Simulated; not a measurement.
# The cost of calculations on CHBLiSe

CHBLiSe has 5 atoms, and is taken here with a charge of +1 and with spin multiplicity 1. A run at the CCSD(T)/def2-TZVPP level (143 basis functions) needed 30 s, on 2 threads of an Arm Neoverse V1. Every run below took under a minute.

Neighbour distances include: C–Se 1.85 Å, B–Se 1.91 Å, B–C 1.50 Å, Li–C 2.04 Å. Single points, computed with an electronic-structure code. Settings: def2-TZVPP (143 functions). Hardware for each run: 2 threads of an Arm Neoverse V1.

| Method | Energy (hartree) | Correlation energy (hartree) | HOMO–LUMO gap (eV) | Wall time | Notes |
| --- | --- | --- | --- | --- | --- |
| PBE-D4 | −2471.89478 | – | – | 1.9 s |  |
| r²SCAN-D4 | −2472.30934 | – | – | 4.0 s |  |
| B3LYP-D4 | −2472.41524 | – | – | 3.4 s |  |
| PBE0-D4 | −2471.97943 | – | 3.90 | 2.4 s |  |
| ωB97M-V | −2472.19987 | – | – | 9.5 s |  |
| CCSD(T) | −2470.76485 | −0.57874 | – | 30 s | 11 frozen orbitals |

On like hardware and at like settings, r²SCAN-D4 took about 2.0 times as long as PBE-D4, ωB97M-V about 4.9 times and CCSD(T) about 15 times.

The CCSD(T) run was launched with `dft run in.yaml --threads 2 --pin off --events-out ev --progress --plain --max-ram 4352MiB`.

Each time is the wall time of a single run on a shared host, where other jobs can slow it. The program was a development build of December 2026, and later builds may differ in speed. Unless noted, its times include a search for a lower state from other starts. The results hold for the settings shown, and need not be converged.
